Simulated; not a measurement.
# How long does B3LYP take for AlBH4O2ClF?

AlBH4O2ClF has 10 atoms, and is taken here as neutral and with spin multiplicity 1. A geometry optimisation at the B3LYP-D4/6-31G* level (106 basis functions) finished in 85 s, on 2 threads of an Arm Neoverse V1. Every run below took under five minutes.

Neighbour distances at the start include: B–Cl 1.83 Å, Al–F 2.21 Å, Al–O 1.75 Å, B–F 1.37 Å. Geometry optimisation, run with an electronic-structure code. Settings: 6-31G* (106 functions). B3LYP-D4 took 85 s on 2 threads of an Arm Neoverse V1. Result: energy −980.41272 hartree, dipole 1.04 D.

Neighbour distances at the start include: B–Cl 1.76 Å, Al–F 2.22 Å, Al–O 1.76 Å, B–F 1.37 Å. Geometry optimisation, run with an electronic-structure code. Settings: 6-31G* (106 functions). PBE-D4 took 45 s on 2 threads of an Arm Neoverse V1. Result: energy −979.73870 hartree, dipole 2.36 D.

The B3LYP-D4 run was launched with `dft run input.yaml --threads 2 --pin off --max-ram 3072MiB --backend cpu --events-out ev --progress --plain --runs-dir out`.

Times are wall-clock times, each measured once on a host shared with other jobs, which makes it rough. The times of the program are those of a development build of December 2026. Unless noted, its times include a search for a lower state from other starts. The results hold for the settings shown, and need not be converged.
